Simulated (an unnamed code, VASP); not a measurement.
# The cost of calculations on Ga4Al6P10

The system is an interface cell of composition Ga4Al6P10. A run at the HSE06 level (20 atoms, 4×4×1 k mesh) took 35 s in the unnamed code, on one NVIDIA H100 GPU and 4 threads of an AMD EPYC 7R13 (Zen 3).

Cell: 20 atoms, edges of 3.868, 3.868 and 27.218 Å, angles of 90°. Single points with forces, populations and analysis of states, run with the unnamed code. Settings: a 4×4×1 k mesh; no spin polarisation. Each run used one NVIDIA H100 GPU and 4 threads of an AMD EPYC 7R13 (Zen 3).
- r²SCAN (plane waves to 500 eV with PAW): 6.1 s; gap 1.69 eV, largest force 0.042 eV/Å
- HSE06 (plane waves to 420 eV with PAW; also fields on a grid): 35 s; gap 2.07 eV, largest force 0.086 eV/Å

No ratio is drawn from the two times, since the runs differ in settings.

Another structure of this composition: 20 atoms, edges of 3.868, 3.868 and 27.240 Å, angles of 90°. Single point with forces, stress and fields on a grid, run with VASP 6.6.1. Settings: plane waves to 400 eV with PAW (Al, Ga_d, P); a 6×6×1 k mesh; no spin polarisation; PBEsol. Result: gap 1.26 eV, largest force 0.072 eV/Å.

The HSE06 run was launched with `dft run in.yaml --threads 4 --pin off --max-ram 42750MiB --runs-dir r --events-out ev --progress --plain --backend cuda --devices 0, --max-vram 37GiB`.

Times are wall-clock times, each measured once on a shared host, where other jobs can slow it. Other jobs may have used the GPU too. The times of the unnamed code are those of a development build of December 2026. Gaps lie between the cell's highest filled and lowest empty level on the k mesh. The results hold for the settings shown, and need not be converged.
